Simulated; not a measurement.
# The cost of calculations on CBeOS

CBeOS has 4 atoms, and is taken here as neutral and with spin multiplicity 1. A run at the r²SCAN-D4/def2-SVP level (55 basis functions) finished in 0.81 s, on 2 threads of an Arm Neoverse V1. Every run below took under ten seconds.

Neighbour distances: C–S 2.25 Å, Be–S 1.85 Å, C–O 1.16 Å, Be–C 1.65 Å. Single points, run with an electronic-structure code. Each run used 2 threads of an Arm Neoverse V1.
- r²SCAN-D4 (def2-SVP, 55 functions; no search from other starts): 0.81 s; energy −525.92863 hartree
- HF (STO-3G, 24 functions): 0.14 s; energy −518.80698 hartree

No cost ratio is given, since the runs differ in settings.

The r²SCAN-D4/def2-SVP run was launched with `dft run input.yaml --threads 2 --pin off --max-ram 4350MiB --events-out events.jsonl --progress --plain --runs-dir runs`.

Times are wall-clock times, each measured once on a host shared with other jobs, which makes it rough. The program was a development build of December 2026, and later builds may differ in speed. Unless noted, its times include a search for a lower state from other starts. Results belong to these settings; their convergence is not shown here.
